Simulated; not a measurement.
# C2H3BS at 6 levels of theory: results, times and hardware

C2H3BS has 7 atoms, and is taken here as neutral and with spin multiplicity 1. A run at the CCSD(T)/def2-TZVPP level (177 basis functions) took 26 s, on 2 threads of an Arm Neoverse V2.

Neighbour distances include: C–S 1.54 Å, C–C 1.32 Å, B–C 1.52 Å, C–H 1.09 Å. Single points, computed with an electronic-structure code. Settings: def2-TZVPP (177 functions). Each run used 2 threads of an Arm Neoverse V2.
- PBE-D4: 1.4 s; energy −500.74660 hartree
- r²SCAN-D4: 3.0 s; energy −500.96660 hartree
- B3LYP-D4: 2.0 s; energy −501.09225 hartree
- PBE0-D4: 1.9 s; energy −500.78450 hartree, HOMO–LUMO gap 5.01 eV
- ωB97M-V: 6.5 s; energy −500.98403 hartree
- CCSD(T) (8 frozen orbitals): 26 s; energy −500.33494 hartree, correlation energy −0.64132 hartree

On like hardware and at like settings, r²SCAN-D4 took about 2.0 times as long as PBE-D4, ωB97M-V about 4.5 times and CCSD(T) about 18 times.

The CCSD(T) run was launched with `dft run in.yaml --threads 2 --pin off --events-out ev --progress --plain --max-ram 4352MiB`.

Each time is the wall time of a single run on a host shared with other jobs, which makes it rough. The times of the program are those of a development build of December 2026. Unless noted, its times include a search for a lower state from other starts. Results belong to these settings; their convergence is not shown here.
